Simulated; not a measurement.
# The cost of calculations on SnSiH3O4Cl3

SnSiH3O4Cl3 (SMILES O[Si](O)(O)[O][Sn]([Cl])([Cl])[Cl]) has 12 atoms, and is taken here as neutral and with spin multiplicity 1. A run at the CCSD(T)/def2-TZVPP level (384 basis functions) needed 27 s, on one NVIDIA H100 GPU and 5 threads of an AMD EPYC 7R13 (Zen 3).

Neighbour distances: Sn–Cl 2.29 Å, Sn–O 1.93 Å, Si–O 1.62 to 1.63 Å, O–H 0.96 Å. Single points, computed with an electronic-structure code. Settings: core potential. Each one ran with one NVIDIA H100 GPU and 5 threads of an AMD EPYC 7R13 (Zen 3).

| Method | Basis | Energy (hartree) | Correlation energy (hartree) | HOMO–LUMO gap (eV) | Dipole (D) | Wall time | Notes |
| --- | --- | --- | --- | --- | --- | --- | --- |
| LDA | def2-TZVPP (384 functions) | −2179.60040 | – | 3.95 | – | 12 s |  |
| revPBE-D4 | def2-TZVPP (384 functions) | −2187.32673 | – | 4.10 | – | 11 s |  |
| B97M-V | def2-TZVPP (384 functions) | −2187.16469 | – | 4.86 | – | 14 s |  |
| r²SCAN-D4 | def2-TZVPP (384 functions) | −2187.51304 | – | 4.66 | 2.19 | 14 s | also forces |
| CAM-B3LYP-D4 | def2-TZVPP (384 functions) | −2187.63962 | – | 9.17 | – | 16 s |  |
| HSE06-D4 | def2-TZVPP (384 functions) | −2186.76031 | – | 5.93 | – | 17 s |  |
| PBE0-D4 | def2-TZVPP (384 functions) | −2186.80464 | – | 6.71 | – | 11 s |  |
| PBE-QIDH | def2-TZVPP (384 functions) | −2186.23339 | – | – | – | 12 s | 28 frozen orbitals |
| MP2 | def2-QZVPP (680 functions) | −2184.94461 | −2.29410 | – | – | 13 s | 28 frozen orbitals |
| RPA@PBE | def2-TZVPP (384 functions) | −2185.39870 | −2.94003 | – | – | 13 s | 28 frozen orbitals |
| CCSD(T) | def2-TZVPP (384 functions) | −2184.63187 | −2.04783 | – | – | 27 s | 28 frozen orbitals |

No ratio to LDA/def2-TZVPP is drawn for the higher levels, because of different settings or a GPU on a shared host. A busy host probably lengthened several of these runs.

The CCSD(T)/def2-TZVPP run was launched with `dft run in.yaml --threads 5 --pin off --events-out ev --progress --plain --max-ram 66560MiB --backend cuda --devices 0, --max-vram 37GiB`.

Times are wall-clock times, each measured once on a shared host, where other jobs can slow it. Other jobs may have used the GPU too. The times of the program are those of a development build of December 2026. Unless noted, its times include a search for a lower state from other starts. The results hold for the settings shown, and need not be converged.
